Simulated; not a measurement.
# What PBE and CCSD(T) cost for BNHS

BNHS has 4 atoms, and is taken here with a charge of +1 and with spin multiplicity 3, which need not be its ground state. A run at the CCSD(T)/def2-QZVPP level (214 basis functions) finished in 54 s, on 4 threads of an Arm Neoverse N1. Every run below took under five minutes.

Neighbour distances: N–S 1.59 Å, B–N 1.26 Å, B–H 1.17 Å. Single points, run with an electronic-structure code. Settings: unrestricted.

| Method | Basis | Energy (hartree) | Correlation energy (hartree) | Wall time | Hardware | Notes |
| --- | --- | --- | --- | --- | --- | --- |
| BLYP | cc-pVDZ (51 functions) | −478.02599 | – | 1.1 s | 1 thread, Arm Neoverse V1 |  |
| PBE | cc-pVDZ (51 functions) | −477.76541 | – | 1.2 s | 1 thread, Arm Neoverse V1 |  |
| r²SCAN | cc-pVDZ (51 functions) | −477.96385 | – | 3.7 s | 1 thread, Arm Neoverse V1 | also forces |
| HF | cc-pVDZ (51 functions) | −476.94090 | – | 0.90 s | 1 thread, Arm Neoverse V1 |  |
| B3LYP | cc-pVDZ (51 functions) | −478.05965 | – | 2.1 s | 1 thread, Arm Neoverse V1 |  |
| HSE06 | cc-pVDZ (51 functions) | −477.78707 | – | 2.2 s | 1 thread, Arm Neoverse V1 |  |
| PBE0 | cc-pVDZ (51 functions) | −477.79828 | – | 2.1 s | 1 thread, Arm Neoverse V1 | also forces |
| B2PLYP | cc-pVDZ (51 functions) | −477.82448 | – | 3.2 s | 1 thread, Arm Neoverse V1 | 7 frozen orbitals |
| RPA@PBE | cc-pVDZ (51 functions) | −477.45109 | −0.54180 | 2.3 s | 1 thread, Arm Neoverse V1 | 7 frozen orbitals |
| CCSD | cc-pVDZ (51 functions) | −477.28638 | −0.34548 | 3.9 s | 1 thread, Arm Neoverse V1 | 7 frozen orbitals |
| CCSD(T) | cc-pVDZ (51 functions) | −477.29991 | −0.35901 | 9.0 s | 1 thread, Arm Neoverse V1 | 7 frozen orbitals; also forces |
| CCSD(T) | def2-TZVPP (118 functions) | −477.42770 | −0.44321 | 4.8 s | 1 × NVIDIA H100 + 2 threads, AMD EPYC 7R13 (Zen 3) | 7 frozen orbitals |
| CCSD(T) | def2-QZVPP (214 functions) | −477.47035 | −0.47105 | 54 s | 4 threads, Arm Neoverse N1 | 7 frozen orbitals |
| CCSDT(Q) | cc-pVDZ (51 functions) | −477.30220 | −0.36130 | 73 s | 1 thread, Arm Neoverse V1 | 7 frozen orbitals |

No ratio to PBE/cc-pVDZ is drawn for the higher levels, because of different hardware or settings or searches for a lower state. CCSDT(Q)/cc-pVDZ lies 2.29 millihartree below CCSD(T)/cc-pVDZ.

The CCSD(T)/def2-QZVPP run was launched with `dft run in.yaml --threads 4 --pin off --events-out ev --progress --plain --max-ram 9574MiB`.

Each time is the wall time of a single run on a host shared with other jobs, which makes it rough. Other jobs may have used the GPU too. The times of the program are those of a development build of December 2026. Unless noted, its times include a search for a lower state from other starts. Results belong to these settings; their convergence is not shown here.
